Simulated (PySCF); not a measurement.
C2H5FO2S at 2 levels of theory: results, times and hardware

C2H5FO2S (SMILES O=[SH](=O)CCF) has 11 atoms, and is taken here as neutral and with spin multiplicity 1. An NMR calculation at the PBE0/pcSseg-1 level (134 basis functions) needed 21 s in PySCF, on 1 thread of an Arm Neoverse N1.

Neighbour distances include: S–O 1.41 to 1.43 Å, C–S 1.85 Å, C–F 1.39 Å, C–C 1.53 Å. TDDFT calculation with polarisability, run with PySCF 2.14.0 (with in-house routines). Settings: def2-SVPD (176 functions); density fitting. ωB97X-D (5 singlets and 2 triplets) took 39 s on 1 thread of an Arm Neoverse N1. Result: lowest singlet excitation 7.00 eV, HOMO–LUMO gap 11.80 eV.

The geometry is the same as above. NMR calculation with field gradients, computed with PySCF 2.14.0 (with in-house routines). Settings: pcSseg-1 (134 functions); density fitting. PBE0 took 21 s on 1 thread of an Arm Neoverse N1. Result: mean C shielding 107.0 ppm, mean H shielding 25.30 ppm, HOMO–LUMO gap 8.37 eV.

Each time is the wall time of a single run on a shared host, where other jobs can slow it. The results hold for the settings shown, and need not be converged.
